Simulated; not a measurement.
# What BLYP and CCSD(T) cost for CH5MoNOS

CH5MoNOS (SMILES [CH3][Mo]([NH2])(=[O])=[S]) has 10 atoms, and is taken here as neutral and with spin multiplicity 1. A run at the CCSD(T)/def2-TZVPP level (261 basis functions) finished in 13 s, on one NVIDIA H100 GPU and 2 threads of an AMD EPYC 7R13 (Zen 3). Every run below took under a minute.

Neighbour distances include: Mo–S 2.11 Å, Mo–O 1.67 Å, Mo–N 1.91 Å, Mo–C 2.10 Å. Single points, computed with an electronic-structure code. Settings: core potential.

| Method | Basis | Energy (hartree) | Correlation energy (hartree) | HOMO–LUMO gap (eV) | Dipole (D) | Wall time | Hardware | Notes |
| --- | --- | --- | --- | --- | --- | --- | --- | --- |
| BLYP-D4 | def2-TZVPP (261 functions) | −637.68487 | – | 2.93 | – | 4.4 s | 2 threads, AMD EPYC 7R13 (Zen 3) |  |
| revPBE-D4 | def2-TZVPP (261 functions) | −637.69317 | – | 2.97 | – | 4.2 s | 2 threads, AMD EPYC 7R13 (Zen 3) |  |
| B97M-V | def2-TZVPP (261 functions) | −637.59004 | – | 3.39 | – | 15 s | 2 threads, AMD EPYC 7R13 (Zen 3) |  |
| r²SCAN-D4 | def2-TZVPP (261 functions) | −637.64909 | – | 3.27 | 3.92 | 9.0 s | 2 threads, AMD EPYC 7R13 (Zen 3) | also forces |
| HSE06-D4 | def2-TZVPP (261 functions) | −637.35132 | – | 4.11 | – | 6.0 s | 2 threads, AMD EPYC 7R13 (Zen 3) |  |
| PBE0-D4 | def2-TZVPP (261 functions) | −637.36776 | – | 4.89 | – | 5.5 s | 2 threads, AMD EPYC 7R13 (Zen 3) |  |
| ωB97X-V | def2-TZVPP (261 functions) | −637.53151 | – | 9.20 | – | 13 s | 2 threads, AMD EPYC 7R13 (Zen 3) |  |
| PBE-QIDH | def2-TZVPP (261 functions) | −637.19330 | – | – | – | 11 s | 2 threads, AMD EPYC 7R13 (Zen 3) | 8 frozen orbitals |
| MP2 | def2-QZVPP (472 functions) | −636.84448 | −1.54165 | – | – | 8.0 s | 1 × NVIDIA H100 + 2 threads, AMD EPYC 7R13 (Zen 3) | 8 frozen orbitals |
| RPA@PBE | def2-TZVPP (261 functions) | −637.28438 | −2.08503 | – | – | 10 s | 2 threads, AMD EPYC 7R13 (Zen 3) | 8 frozen orbitals |
| CCSD(T) | def2-TZVPP (261 functions) | −636.74511 | −1.46640 | – | – | 13 s | 1 × NVIDIA H100 + 2 threads, AMD EPYC 7R13 (Zen 3) | 8 frozen orbitals |

At the same numerical settings on the same kind of machine, PBE0-D4/def2-TZVPP took about 1.3 times as long as BLYP-D4/def2-TZVPP, PBE-QIDH/def2-TZVPP about 2.5 times and RPA@PBE/def2-TZVPP about 2.4 times. No ratio to BLYP-D4/def2-TZVPP is drawn for r²SCAN-D4/def2-TZVPP, MP2/def2-QZVPP or CCSD(T)/def2-TZVPP, since the runs differ in hardware or settings.

The CCSD(T)/def2-TZVPP run was launched with `dft run in.yaml --threads 2 --pin off --events-out ev --progress --plain --max-ram 22528MiB --backend cuda --devices 0, --max-vram 18GiB`.

Each time is the wall time of a single run on a host shared with other jobs, which makes it rough. Other jobs may have used the GPU too. The program was a development build of December 2026, and later builds may differ in speed. Unless noted, its times include a search for a lower state from other starts. Results belong to these settings; their convergence is not shown here.
